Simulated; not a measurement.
# What HF and r²SCAN cost for CH3AlCa

CH3AlCa has 6 atoms, and is taken here as neutral and with spin multiplicity 1. A run at the r²SCAN-D4/def2-SVP level (71 basis functions) took 1.0 s, on 2 threads of an Intel Xeon at 2.7 GHz. Every run below took under ten seconds.

Neighbour distances include: Ca–Al 3.01 Å, Ca–C 2.39 Å, Al–C 1.88 Å, Ca–H 1.83 Å. Single points, run with an electronic-structure code. Hardware for each run: 2 threads of an Intel Xeon at 2.7 GHz.

| Method | Basis | Energy (hartree) | Wall time | Notes |
| --- | --- | --- | --- | --- |
| r²SCAN-D4 | def2-SVP (71 functions) | −959.49338 | 1.0 s | no search from other starts |
| HF | STO-3G (30 functions) | −947.86214 | 0.17 s |  |

No cost ratio is given, since the runs differ in settings.

The r²SCAN-D4/def2-SVP run was launched with `dft run input.yaml --threads 2 --pin off --max-ram 4350MiB --events-out events.jsonl --progress --plain --runs-dir runs`.

Each time is the wall time of a single run on a host shared with other jobs, which makes it rough. The times of the program are those of a development build of December 2026. Unless noted, its times include a search for a lower state from other starts. The results hold for the settings shown, and need not be converged.
